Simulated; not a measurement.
# The cost of calculations on LiPd7

The system is a crystal of composition LiPd7. A relaxation of cell and atoms at the r²SCAN level (8 atoms, 8×8×8 k mesh) took 7.6 min, on 1 thread of an Arm Neoverse V1. Every run below took under ten minutes.

Starting cell: 8 atoms, space group Fm-3m, edges of 5.543 Å, angles of 60°, 15.05 Å³ per atom. Relaxations of cell and atoms, run with an electronic-structure code. Further output: populations. Settings: an 8×8×8 k mesh; spin-polarised.

| Method | Basis | Relaxed volume (Å³/atom) | Gap (eV) | Net moment (μB) | Wall time | Hardware |
| --- | --- | --- | --- | --- | --- | --- |
| PBE | PAW, 420 eV | 14.99 | none | 0.00 | 2.6 min | 1 thread, Arm Neoverse V2 |
| r²SCAN | PAW, 500 eV | 14.62 | none | 2.26 | 7.6 min | 1 thread, Arm Neoverse V1 |

No cost ratio is given, since the runs differ in hardware and settings.

The r²SCAN run was launched with `dft run input.yaml --threads 1 --pin off --max-ram 2560MiB --backend cpu --events-out ev --progress --plain --runs-dir out`.

Times are wall-clock times, each measured once on a shared host, where other jobs can slow it. The times of the program are those of a development build of December 2026. With spin, its times can include a search for a lower state. Some runs may not have reached the lowest state. Results belong to these settings; their convergence is not shown here.
